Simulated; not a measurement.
# Timings for MoCrGe4: PBE, r²SCAN and more

The system is a crystal of composition MoCrGe4. A run at the r²SCAN level (6 atoms, 12×12×6 k mesh) needed 44 s, on 4 threads of an Arm Neoverse V2. Every run below took under five minutes.

Cell: 6 atoms, space group P4/mmm, edges of 3.290, 3.290 and 8.170 Å, angles of 90°, 14.74 Å³ per atom. Single points with forces and stress, computed with an electronic-structure code. Settings: no spin polarisation.
- PBE (plane waves to 420 eV with PAW; 6×6×2 mesh): 1.2 s on 4 threads of an Arm Neoverse V2; no gap, pressure 0.1 GPa, largest force 0.031 eV/Å
- PBEsol (plane waves to 420 eV with PAW; 12×12×6 mesh; also bands on a path, DOS, Bader charges, populations and fields on a grid): 2.5 min on 1 thread of an Intel Xeon Platinum 8259CL (Cascade Lake); no gap, pressure −6.0 GPa, largest force 0.047 eV/Å
- r²SCAN (plane waves to 500 eV with PAW; 12×12×6 mesh; also bands on a path, DOS, Bader charges, populations and fields on a grid): 44 s on 4 threads of an Arm Neoverse V2; no gap, pressure −4.2 GPa, largest force 0.133 eV/Å

No ratio to PBE is drawn for r²SCAN, since the runs differ in settings.

The r²SCAN run was launched with `dft run input.yaml --threads 4 --pin off --max-ram 8192MiB --backend cpu --events-out ev --progress --plain --runs-dir out`.

Times are wall-clock times, each measured once on a host shared with other jobs, which makes it rough. The times of the program are those of a development build of December 2026. Results belong to these settings; their convergence is not shown here.
